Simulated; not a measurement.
Timings for C4H7Al: HF and r²SCAN

C4H7Al (SMILES [AlH2][C]1=CCC1) has 12 atoms, and is taken here as neutral and with spin multiplicity 1. A run at the r²SCAN-D4/def2-SVP level (109 basis functions) finished in 1.8 s, on 2 threads of an Arm Neoverse V2. Every run below took under ten seconds.

Neighbour distances: Al–C 1.97 Å, C–C 1.35 to 1.55 Å, Al–H 1.55 Å, C–H 1.08 to 1.09 Å. Single points, computed with an electronic-structure code. Each one ran with 2 threads of an Arm Neoverse V2.

Method     Basis                     Energy (hartree)  Wall time  Notes
r²SCAN-D4  def2-SVP (109 functions)  −398.67009        1.8 s      no search from other starts
HF         STO-3G (36 functions)     −392.64326        0.14 s

No ratio is drawn from the two times, since the runs differ in settings.

The r²SCAN-D4/def2-SVP run was launched with:
    dft run input.yaml --threads 2 --pin off --max-ram 4350MiB --events-out events.jsonl --progress --plain --runs-dir runs

Each time is the wall time of a single run on a host shared with other jobs, which makes it rough. The program was a development build of December 2026, and later builds may differ in speed. Unless noted, its times include a search for a lower state from other starts. The results hold for the settings shown, and need not be converged.
